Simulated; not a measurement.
# C10H2: results and run times by method

C10H2 has 12 atoms, and is taken here with a charge of +1 and with spin multiplicity 2. A run at the B2PLYP/def2-TZVPP level took 3.6 min, on 4 threads of an AMD EPYC (Zen 3). Every run below took under five minutes.

Neighbour distances: C–C 1.22 to 1.33 Å, C–H 1.07 Å. Single points, run with an electronic-structure code. Settings: def2-TZVPP; unrestricted. Each one ran with 4 threads of an AMD EPYC (Zen 3).

| Method | Energy (hartree) | Wall time | Notes |
| --- | --- | --- | --- |
| LDA | −378.29929 | 64 s |  |
| PBE-D4 | −381.34364 | 1.7 min |  |
| r²SCAN-D4 | −381.58623 | 1.7 min |  |
| B3LYP-D4 | −381.82603 | 1.9 min |  |
| PBE0-D4 | −381.32461 | 2.3 min |  |
| ωB97M-V | −381.64304 | 3.6 min |  |
| B2PLYP | −381.47431 | 3.6 min | 10 frozen orbitals |

No ratio to PBE-D4 is drawn for the higher levels, because of searches for a lower state. ⟨S²⟩ of the unrestricted determinant reaches 0.91, against 0.75 for a pure spin state.

The B2PLYP run was launched with `dft run input.yaml --threads 4 --pin off --max-ram 10240MiB --backend cpu --events-out ev --progress --plain --runs-dir out`.

Times are wall-clock times, each measured once on a shared host, where other jobs can slow it. The program was a development build of December 2026, and later builds may differ in speed. Unless noted, its times include a search for a lower state from other starts. The results hold for the settings shown, and need not be converged.
